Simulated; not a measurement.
# Timings for CrZn31Se32: PBEsol and HSE06

The system is a supercell of composition CrZn31Se32 with a charge of −1 per cell. A run at the HSE06 level (64 atoms, 1×1×1 shifted k mesh) took 89 s, on one NVIDIA GB200 GPU and 8 threads of an Arm Neoverse V2. Every run below took under five minutes.

Cell: 64 atoms, edges of 11.267 Å, angles of 90°, 22.35 Å³ per atom. Single point with forces, populations and analysis of states, computed with an electronic-structure code. Settings: plane waves to 420 eV with PAW; a 1×1×1 shifted k mesh; spin-polarised; symmetry off. HSE06 took 89 s on one NVIDIA GB200 GPU and 8 threads of an Arm Neoverse V2. Result: largest force 0.311 eV/Å.

At one k point in this cell, the results of HSE06 may be off.

Starting cell: 64 atoms, edges of 11.267 Å, angles of 90°, 22.35 Å³ per atom. Its atoms' positions may differ from those above. Relaxation of the atoms, computed with an electronic-structure code. Further output: populations. Settings: plane waves to 420 eV with PAW; a 1×1×1 shifted k mesh; spin-polarised; symmetry off. PBEsol took 7.7 s on one NVIDIA GB200 GPU and 8 threads of an Arm Neoverse V2. Result: gap 0.63 eV, net moment 5.00 μB.

The HSE06 run was launched with `dft run in.yaml --threads 8 --pin off --max-ram 118750MiB --runs-dir r --events-out ev --progress --plain --backend cuda --devices 0, --max-vram 170GiB`.

Each time is the wall time of a single run on a shared host, where other jobs can slow it. Other jobs may have used the GPU too. The times of the program are those of a development build of December 2026. With spin, its times can include a search for a lower state. Gaps lie between the cell's highest filled and lowest empty level on the k mesh. Results belong to these settings; their convergence is not shown here.
